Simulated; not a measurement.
# C4H4BrF3: results and run times by method

C4H4BrF3 (SMILES CC(=CBr)C(F)(F)F) has 12 atoms, and is taken here as neutral and with spin multiplicity 1. A run at the CCSD(T)/def2-SVP level (150 basis functions) took 65 s, on 4 threads of an Arm Neoverse V1. Every run below took under five minutes.

Neighbour distances: C–Br 1.89 Å, C–F 1.34 to 1.35 Å, C–C 1.34 to 1.51 Å, C–H 1.09 to 1.10 Å. Single points, computed with an electronic-structure code. Each one ran with 4 threads of an Arm Neoverse V1.

| Method | Basis | Energy (hartree) | Correlation energy (hartree) | Wall time | Notes |
| --- | --- | --- | --- | --- | --- |
| MP2 | def2-TZVPP (321 functions) | −3026.38299 | −1.66750 | 13 s | 16 frozen orbitals |
| CCSD(T) | def2-SVP (150 functions) | −3025.24415 | −1.38960 | 65 s | 16 frozen orbitals |

No cost ratio is given, since the runs differ in settings.

Another geometry was used too. Neighbour distances: C–Br 1.88 Å, C–F 1.34 Å, C–C 1.33 to 1.51 Å, C–H 1.08 to 1.09 Å. Single point, computed with an electronic-structure code. Settings: def2-SVP (150 functions); no search from other starts. r²SCAN-D4 took 2.3 s on 4 threads of an Arm Neoverse V1. Result: energy −3027.63655 hartree.

The CCSD(T)/def2-SVP run was launched with `dft run input.yaml --threads 4 --pin off --max-ram 7830MiB --events-out events.jsonl --progress --plain --runs-dir runs`.

Times are wall-clock times, each measured once on a host shared with other jobs, which makes it rough. The times of the program are those of a development build of December 2026. Unless noted, its times include a search for a lower state from other starts. The results hold for the settings shown, and need not be converged.
